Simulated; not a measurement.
# Timings for CHF3Ge: HF and r²SCAN

CHF3Ge (SMILES [F][Ge-]1[F+][CH-][F+]1) has 6 atoms, and is taken here as neutral and with spin multiplicity 1. A run at the r²SCAN-D4/def2-SVP level (93 basis functions) needed 1.4 s, on 1 thread of an Intel Xeon 6975P-C (Granite Rapids).

Neighbour distances: Ge–F 1.77 to 2.21 Å, C–F 1.48 Å, C–H 1.12 Å. Single points, computed with an electronic-structure code. Hardware for each run: 1 thread of an Intel Xeon 6975P-C (Granite Rapids).
- r²SCAN-D4 (def2-SVP, 93 functions; no search from other starts): 1.4 s; energy −2414.46551 hartree, HOMO–LUMO gap 0.51 eV
- HF (STO-3G, 39 functions): 0.20 s; energy −2383.71430 hartree

No ratio is drawn from the two times, since the runs differ in settings.

The r²SCAN-D4/def2-SVP run was launched with `dft run input.yaml --threads 1 --pin off --max-ram 2610MiB --events-out events.jsonl --progress --plain --runs-dir runs`.

Times are wall-clock times, each measured once on a shared host, where other jobs can slow it. The program was a development build of December 2026, and later builds may differ in speed. Unless noted, its times include a search for a lower state from other starts. Results belong to these settings; their convergence is not shown here.
